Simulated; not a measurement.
# Timings for TaO2: PBE, CCSD(T) and more

TaO2 has 3 atoms, and is taken here as neutral and with spin multiplicity 2. A run at the CCSD(T)/def2-TZVPP level (118 basis functions) needed 12 s, on 4 threads of an Arm Neoverse V1, building on an earlier run. Every run below took under a minute.

Neighbour distances: Ta–O 1.72 Å. Single points, computed with an electronic-structure code. Settings: unrestricted; no search from other starts; core potential; started from an earlier run. Each run used 4 threads of an Arm Neoverse V1.

| Method | Basis | Energy (hartree) | Correlation energy (hartree) | Dipole (D) | Wall time | Notes |
| --- | --- | --- | --- | --- | --- | --- |
| BLYP-D4 | def2-TZVP (102 functions) | −207.57348 | – | – | 1.0 s |  |
| PBE-D4 | def2-TZVP (102 functions) | −207.47534 | – | – | 0.95 s |  |
| r²SCAN-D4 | def2-TZVP (102 functions) | −207.54048 | – | 5.40 | 2.5 s | also forces |
| CAM-B3LYP-D4 | def2-TZVP (102 functions) | −207.47439 | – | – | 1.2 s |  |
| HSE06-D4 | def2-TZVP (102 functions) | −207.39481 | – | – | 1.2 s |  |
| r²SCAN0-D4 | def2-TZVP (102 functions) | −207.44463 | – | – | 2.3 s |  |
| MP2 | def2-TZVP (102 functions) | −207.03276 | −0.83588 | – | 0.60 s | 2 frozen orbitals |
| RPA@PBE | def2-TZVP (102 functions) | −207.31087 | −1.17228 | – | 1.4 s | 2 frozen orbitals |
| CCSD(T) | def2-TZVPP (118 functions) | −207.08889 | −0.88517 | – | 12 s | 2 frozen orbitals |

No ratio to PBE-D4/def2-TZVP is drawn for the higher levels, because of different settings or a start from an earlier run.

The CCSD(T)/def2-TZVPP run was launched with `dft run in.yaml --threads 4 --pin off --events-out ev --progress --plain --max-ram 3916MiB`.

Each time is the wall time of a single run on a shared host, where other jobs can slow it. The program was a development build of December 2026, and later builds may differ in speed. Results belong to these settings; their convergence is not shown here.
